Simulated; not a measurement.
# How long does HSE06 take for CdSiP2?

The system is a crystal of composition CdSiP2. A run at the HSE06 level (8 atoms, 4×2×4 k mesh) needed 2.5 min, on one NVIDIA H100 GPU and 2 threads of an AMD EPYC 7R13 (Zen 3). Every run below took under five minutes.

Cell: 8 atoms, space group Pmn2_1, edges of 3.879, 7.993 and 5.541 Å, angles of 90°, 21.47 Å³ per atom. Single points with forces and stress, computed with an electronic-structure code. Settings: no spin polarisation.

| Method | Basis | k mesh | Gap (eV) | Pressure (GPa) | Largest force (eV/Å) | Wall time | Hardware | Notes |
| --- | --- | --- | --- | --- | --- | --- | --- | --- |
| PBE | PAW, 420 eV | 6×4×6 | none | 1.5 | 0.205 | 32 s | 2 threads, AMD EPYC 7R13 (Zen 3) | also bands on a path |
| r²SCAN | PAW, 500 eV | 6×4×4 | none | 0.0 | 0.005 | 25 s | 2 threads, Arm Neoverse V2 |  |
| HSE06 | PAW, 420 eV | 4×2×4 | none | 0.1 | 0.099 | 2.5 min | 1 × NVIDIA H100 + 2 threads, AMD EPYC 7R13 (Zen 3) | also bands on a path |

No ratio to PBE is drawn for r²SCAN or HSE06, since the runs differ in hardware and settings.

Starting cell: 8 atoms, space group Pmn2_1, edges of 3.919, 8.033 and 5.569 Å, angles of 90°, 21.91 Å³ per atom. Relaxation of cell and atoms, computed with an electronic-structure code. Further output: fields on a grid. Settings: plane waves to 500 eV with PAW; a 6×4×4 k mesh; no spin polarisation. r²SCAN took 2.0 min on 2 threads of an AMD EPYC 7R13 (Zen 3). Result: relaxed volume 21.47 Å³/atom, no gap.

The r²SCAN (relaxation) run was launched with `dft run input.yaml --threads 2 --pin off --max-ram 29491MiB --backend cpu --events-out ev --progress --plain --runs-dir out`.

Times are wall-clock times, each measured once on a host shared with other jobs, which makes it rough. Other jobs may have used the GPU too. The program was a development build of December 2026, and later builds may differ in speed. Results belong to these settings; their convergence is not shown here.
